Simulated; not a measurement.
# C2H8As2 at 4 levels of theory: results, times and hardware

C2H8As2 (SMILES C[As](C)[AsH2]) has 12 atoms, and is taken here as neutral and with spin multiplicity 1. A run at the CCSD(T)/def2-SVP level (132 basis functions) took 1.8 min, on 2 threads of an AMD EPYC (Zen 3). Every run below took under five minutes.

Neighbour distances: As–As 2.44 Å, C–As 1.97 Å, As–H 1.53 Å, C–H 1.10 Å. Single points, computed with an electronic-structure code. Each one ran with 2 threads of an AMD EPYC (Zen 3).
- PBE0 (def2-TZVPD, 254 functions; also forces): 40 s; energy −4552.17300 hartree, HOMO–LUMO gap 6.24 eV, dipole 1.40 D
- MP2 (def2-TZVPP, 270 functions; 20 frozen orbitals): 43 s; energy −4549.73947 hartree, correlation energy −0.90975 hartree
- CCSD(T) (def2-SVP, 132 functions; 20 frozen orbitals): 1.8 min; energy −4549.01985 hartree, correlation energy −0.83894 hartree

No ratio to PBE0/def2-TZVPD is drawn for MP2/def2-TZVPP or CCSD(T)/def2-SVP, since the runs differ in settings.

Another geometry was used too. Neighbour distances: As–As 2.43 Å, C–As 1.98 Å, As–H 1.51 Å, C–H 1.09 Å. Single point, run with an electronic-structure code. Settings: def2-SVP (132 functions); no search from other starts. r²SCAN-D4 took 8.7 s on 2 threads of an AMD EPYC (Zen 3). Result: energy −4552.11558 hartree.

The CCSD(T)/def2-SVP run was launched with `dft run input.yaml --threads 2 --pin off --max-ram 4350MiB --events-out events.jsonl --progress --plain --runs-dir runs`.

Times are wall-clock times, each measured once on a shared host, where other jobs can slow it. The times of the program are those of a development build of December 2026. Unless noted, its times include a search for a lower state from other starts. Results belong to these settings; their convergence is not shown here.
